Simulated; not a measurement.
# The cost of calculations on InAlSiNH5

InAlSiNH5 has 9 atoms, and is taken here as neutral and with spin multiplicity 1. A run at the r²SCAN-D4/def2-SVP level (101 basis functions) took 2.5 s, on 2 threads of an AMD EPYC 7R43 (Zen 3). Every run below took under ten seconds.

Neighbour distances include: In–Al 2.84 Å, Si–N 1.57 Å, In–H 1.94 Å, Si–H 1.46 Å. No bond of normal length joins InAlH4 and SiNH, which come within 2.79 Å. Single points, computed with an electronic-structure code. Each one ran with 2 threads of an AMD EPYC 7R43 (Zen 3).

| Method | Basis | Energy (hartree) | HOMO–LUMO gap (eV) | Wall time | Notes |
| --- | --- | --- | --- | --- | --- |
| r²SCAN-D4 | def2-SVP (101 functions) | −779.43348 | 2.91 | 2.5 s | no search from other starts; core potential |
| HF | STO-3G (55 functions) | −6263.87505 | – | 0.77 s |  |

No ratio is drawn from the two times, since the runs differ in settings.

The r²SCAN-D4/def2-SVP run was launched with `dft run input.yaml --threads 2 --pin off --max-ram 4350MiB --events-out events.jsonl --progress --plain --runs-dir runs`.

Times are wall-clock times, each measured once on a shared host, where other jobs can slow it. The program was a development build of December 2026, and later builds may differ in speed. Unless noted, its times include a search for a lower state from other starts. Results belong to these settings; their convergence is not shown here.
